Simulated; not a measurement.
CHClSi2: results and run times by method

CHClSi2 (SMILES [SiH]C#[Si]Cl) has 5 atoms, and is taken here as neutral and with spin multiplicity 1. A run at the r²SCAN-D4/def2-SVP level (73 basis functions) took 2.5 s, on 1 thread of an Arm Neoverse V1. Every run below took under ten seconds.

Neighbour distances: Si–Cl 2.12 Å, Si–C 1.70 to 1.85 Å, Si–H 1.45 Å. Single points, run with an electronic-structure code. Each one ran with 1 thread of an Arm Neoverse V1.

Method     Basis                    Energy (hartree)  Wall time  Notes
r²SCAN-D4  def2-SVP (73 functions)  −1077.30677       2.5 s      no search from other starts
HF         STO-3G (33 functions)    −1063.56690       0.20 s

No cost ratio is given, since the runs differ in settings.

The r²SCAN-D4/def2-SVP run was launched with:
    dft run input.yaml --threads 1 --pin off --max-ram 2610MiB --events-out events.jsonl --progress --plain --runs-dir runs

Times are wall-clock times, each measured once on a host shared with other jobs, which makes it rough. The program was a development build of December 2026, and later builds may differ in speed. Unless noted, its times include a search for a lower state from other starts. The results hold for the settings shown, and need not be converged.
